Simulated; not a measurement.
# How long does PBE0 take for Si3Te2?

Si3Te2 has 5 atoms, and is taken here with a charge of −1 and with spin multiplicity 2. A run at the PBE0-D4/def2-TZVPD level (247 basis functions) needed 23 s, on 4 threads of an Arm Neoverse V2. Every run below took under a minute.

Neighbour distances: Si–Te 2.65 to 2.76 Å, Si–Si 2.56 Å. Single points, computed with an electronic-structure code. Settings: def2-TZVPD (247 functions); unrestricted; no search from other starts; core potential. Hardware for each run: 4 threads of an Arm Neoverse V2.
- PBE-D4 (started from an earlier run): 8.0 s; energy −1404.25044 hartree
- r²SCAN-D4 (started from an earlier run): 20 s; energy −1404.80283 hartree
- PBE0-D4: 23 s; energy −1404.34809 hartree

No ratio to PBE-D4 is drawn for r²SCAN-D4 or PBE0-D4, because of different settings or a start from an earlier run. The highest filled level lies above zero in at least one run, where the extra charge is then held only by the finite basis.

The PBE0-D4 run was launched with `dft run in.yaml --threads 4 --pin off --events-out ev --progress --plain --max-ram 4787MiB`.

Each time is the wall time of a single run on a shared host, where other jobs can slow it. The times of the program are those of a development build of December 2026. The results hold for the settings shown, and need not be converged.
